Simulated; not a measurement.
# How long does r²SCAN take for KCl?

The system is a crystal of composition KCl. A run at the r²SCAN+rVV10 level (2 atoms, 8×8×8 k mesh) took 11 s, on 2 threads of an AMD EPYC 7R13 (Zen 3). Every run below took under a minute.

Starting cell: 2 atoms, space group R3m, edges of 5.513 Å, angles of 39.9°, 31.01 Å³ per atom. Relaxation of cell and atoms, run with an electronic-structure code. Further output: fields on a grid. Settings: plane waves to 420 eV with PAW; a 6×6×6 k mesh; no spin polarisation. PBEsol took 14 s on 2 threads of an AMD EPYC 7R13 (Zen 3). Result: relaxed volume 42.09 Å³/atom, gap 4.84 eV.

Another cell: 2 atoms, edges of 4.931 Å, angles of 59.7°, 42.09 Å³ per atom. Single point with forces, stress and bands on a path, run with an electronic-structure code. Settings: plane waves to 500 eV with PAW; an 8×8×8 k mesh; no spin polarisation. r²SCAN+rVV10 took 11 s on 2 threads of an AMD EPYC 7R13 (Zen 3). Result: gap 5.24 eV, pressure 0.0 GPa, largest force 0.009 eV/Å.

The r²SCAN+rVV10 run was launched with `dft run input.yaml --threads 2 --pin off --max-ram 20275MiB --backend cpu --events-out ev --progress --plain --runs-dir out`.

Times are wall-clock times, each measured once on a shared host, where other jobs can slow it. The program was a development build of December 2026, and later builds may differ in speed. Gaps are read on the k mesh, which can miss the band edges. Results belong to these settings; their convergence is not shown here.
